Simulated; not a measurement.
Timings for Sr6: PBE, PBE0 and more

Sr6 has 6 atoms, and is taken here as neutral and with spin multiplicity 3, which need not be its ground state. A run at the PBE0/def2-TZVP level (198 basis functions) needed 1.7 min, on 4 threads of an Intel Xeon Platinum 8259CL (Cascade Lake).

Neighbour distances: Sr–Sr 4.01 to 4.41 Å. Single points, run with an electronic-structure code. Settings: def2-TZVP (198 functions); unrestricted; no search from other starts; core potential. Hardware for each run: 4 threads of an Intel Xeon Platinum 8259CL (Cascade Lake).

Method  Energy (hartree)  Wall time  Notes
PBE     −184.21787        24 s       started from an earlier run
r²SCAN  −184.26500        76 s       started from an earlier run
PBE0    −184.16863        1.7 min

No ratio to PBE is drawn for r²SCAN or PBE0, because of different settings or a start from an earlier run. ⟨S²⟩ of the unrestricted determinant reaches 2.75, against 2.00 for a pure spin state.

The PBE0 run was launched with:
    dft run in.yaml --threads 4 --pin off --events-out ev --progress --plain --max-ram 3916MiB

Each time is the wall time of a single run on a host shared with other jobs, which makes it rough. The program was a development build of December 2026, and later builds may differ in speed. Results belong to these settings; their convergence is not shown here.
